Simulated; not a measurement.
# Zr3H12O12 at 3 levels of theory: results, times and hardware

Zr3H12O12 has 27 atoms, and is taken here with a charge of +1 and with spin multiplicity 2. A run at the PBE0-D4/def2-TZVP level (564 basis functions) finished in 29 s, on one NVIDIA H100 GPU and 2 threads of an AMD EPYC 7R13 (Zen 3). Every run below took under a minute.

Neighbour distances: Zr–Zr 3.61 to 3.70 Å, Zr–O 1.93 to 2.40 Å, O–H 0.97 to 0.99 Å. Single points, run with an electronic-structure code. Settings: def2-TZVP (564 functions); unrestricted; no search from other starts; density fitting; core potential. Each one ran with one NVIDIA H100 GPU and 2 threads of an AMD EPYC 7R13 (Zen 3).

| Method | Energy (hartree) | Wall time | Notes |
| --- | --- | --- | --- |
| PBE-D4 | −1051.19742 | 28 s | started from an earlier run |
| PBE0-D4 | −1051.05645 | 29 s |  |
| ωB97X-V | −1051.63508 | 47 s | started from an earlier run |

No ratio to PBE-D4 is drawn for PBE0-D4 or ωB97X-V, because of different settings or a start from an earlier run.

The PBE0-D4 run was launched with `dft run in.yaml --threads 2 --pin off --events-out ev --progress --plain --max-ram 32768MiB --backend cuda --devices 0, --max-vram 18GiB`.

Times are wall-clock times, each measured once on a shared host, where other jobs can slow it. Other jobs may have used the GPU too. The program was a development build of December 2026, and later builds may differ in speed. The results hold for the settings shown, and need not be converged.
